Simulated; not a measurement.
# CH3BNaSe: results and run times by method

CH3BNaSe has 7 atoms, and is taken here with a charge of −1 and with spin multiplicity 1. A run at the r²SCAN-D4/def2-SVPD level (123 basis functions) finished in 2.8 s, on 2 threads of an Arm Neoverse V1.

Neighbour distances include: Na–Se 2.87 Å, C–Se 2.08 Å, B–Se 2.22 Å, Na–C 2.68 Å. Single points, computed with an electronic-structure code. Hardware for each run: 2 threads of an Arm Neoverse V1.

| Method | Basis | Energy (hartree) | Wall time | Notes |
| --- | --- | --- | --- | --- |
| r²SCAN-D4 | def2-SVPD (123 functions) | −2628.11343 | 2.8 s | no search from other starts |
| HF | STO-3G (40 functions) | −2596.66935 | 0.20 s |  |

No ratio is drawn from the two times, since the runs differ in settings.

The r²SCAN-D4/def2-SVPD run was launched with `dft run input.yaml --threads 2 --pin off --max-ram 4350MiB --events-out events.jsonl --progress --plain --runs-dir runs`.

Times are wall-clock times, each measured once on a shared host, where other jobs can slow it. The times of the program are those of a development build of December 2026. Unless noted, its times include a search for a lower state from other starts. Results belong to these settings; their convergence is not shown here.
